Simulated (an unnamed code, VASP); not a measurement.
# Timings for RbCu2Br3: r²SCAN

The system is a crystal of composition RbCu2Br3. A relaxation of cell and atoms at the r²SCAN+rVV10 level (6 atoms, 6×6×2 k mesh) needed 96 s in the unnamed code, on 2 threads of an Arm Neoverse V1.

Starting cell: 6 atoms, space group P3m1, edges of 4.117, 4.117 and 11.487 Å, angles of 90°, 90° and 120°, 28.10 Å³ per atom. Relaxation of cell and atoms, computed with the unnamed code. Settings: plane waves to 500 eV with PAW; a 6×6×2 k mesh; no spin polarisation. r²SCAN+rVV10 took 96 s on 2 threads of an Arm Neoverse V1. Result: relaxed volume 28.55 Å³/atom, gap 0.57 eV.

The cell is the same as at the start above. Single point with forces and stress, run with VASP 6.6.1. Settings: plane waves to 600 eV with PAW (Br, Cu, Rb_sv); a 6×6×2 k mesh; no spin polarisation; PBEsol. Result: gap 0.35 eV, pressure 0.1 GPa, largest force 0.008 eV/Å.

The r²SCAN+rVV10 run was launched with `dft run input.yaml --threads 2 --pin off --max-ram 2211MiB --backend cpu --events-out ev --progress --plain --runs-dir out`.

Times are wall-clock times, each measured once on a shared host, where other jobs can slow it. The times of the unnamed code are those of a development build of December 2026. Gaps are read on the k mesh, which can miss the band edges. The results hold for the settings shown, and need not be converged.
